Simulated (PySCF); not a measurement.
C6H3BrS3: results and run times by method

C6H3BrS3 (SMILES Sc1csc2c(Br)csc12) has 13 atoms, and is taken here as neutral and with spin multiplicity 1. An NMR calculation at the ωB97X/pcSseg-1 level (230 basis functions) finished in 58 s in PySCF, on 1 thread of an AMD EPYC 7B13 (Zen 3). Every run below took under a minute.

Neighbour distances include: C–Br 1.90 Å, C–S 1.72 to 1.75 Å, C–C 1.36 to 1.42 Å, S–H 1.33 Å. NMR calculation, computed with PySCF 2.14.0 (with in-house routines). Settings: pcSseg-1 (230 functions); density fitting. ωB97X took 58 s on 1 thread of an AMD EPYC 7B13 (Zen 3). Result: mean C shielding 52.7 ppm, mean H shielding 25.74 ppm, HOMO–LUMO gap 9.05 eV.

Another geometry was used too. Neighbour distances include: C–Br 1.89 Å, C–S 1.72 to 1.76 Å, C–C 1.36 to 1.41 Å, S–H 1.33 Å. NMR calculation, computed with PySCF 2.14.0 (with in-house routines). Settings: pcSseg-1 (230 functions); density fitting. KT2 took 57 s on 1 thread of an AMD EPYC 7B13 (Zen 3). Result: mean C shielding 63.2 ppm, mean H shielding 25.95 ppm, HOMO–LUMO gap 3.32 eV.

Each time is the wall time of a single run on a host shared with other jobs, which makes it rough. Results belong to these settings; their convergence is not shown here.
